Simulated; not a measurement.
# How long does ωB97 take for C2H7FSn?

C2H7FSn (SMILES [CH3][SnH2][CH2]F) has 11 atoms, and is taken here as neutral and with spin multiplicity 3, which need not be its ground state. A run at the ωB97/ANO-RCC-VTZP level (256 basis functions) finished in 44 s, on 4 threads of an Intel Xeon Platinum 8581C (Emerald Rapids). Every run below took under a minute.

Neighbour distances: Sn–C 2.14 to 2.17 Å, C–F 1.39 Å, Sn–H 1.71 Å, C–H 1.09 Å. Single point with forces, run with an electronic-structure code. Settings: ANO-RCC-VTZP (256 functions); unrestricted. ωB97 took 44 s on 4 threads of an Intel Xeon Platinum 8581C (Emerald Rapids). Result: energy −6357.25443 hartree, dipole 1.50 D.

Another geometry was used too. Neighbour distances: Sn–C 2.13 to 2.15 Å, C–F 1.37 Å, Sn–H 1.75 Å, C–H 1.05 to 1.11 Å. The geometry need not be a minimum. Single point with forces, run with an electronic-structure code. Settings: STO-3G (49 functions); unrestricted. PBE-D3(BJ)-ATM took 1.6 s on 4 threads of an Intel Xeon Platinum 8581C (Emerald Rapids). Result: energy −6142.06014 hartree, dipole 2.21 D.

The ωB97/ANO-RCC-VTZP run was launched with `dft run in.yaml --threads 4 --pin off --events-out ev --progress --plain --max-ram 10444MiB`.

Times are wall-clock times, each measured once on a host shared with other jobs, which makes it rough. The program was a development build of December 2026, and later builds may differ in speed. Unless noted, its times include a search for a lower state from other starts. The results hold for the settings shown, and need not be converged.
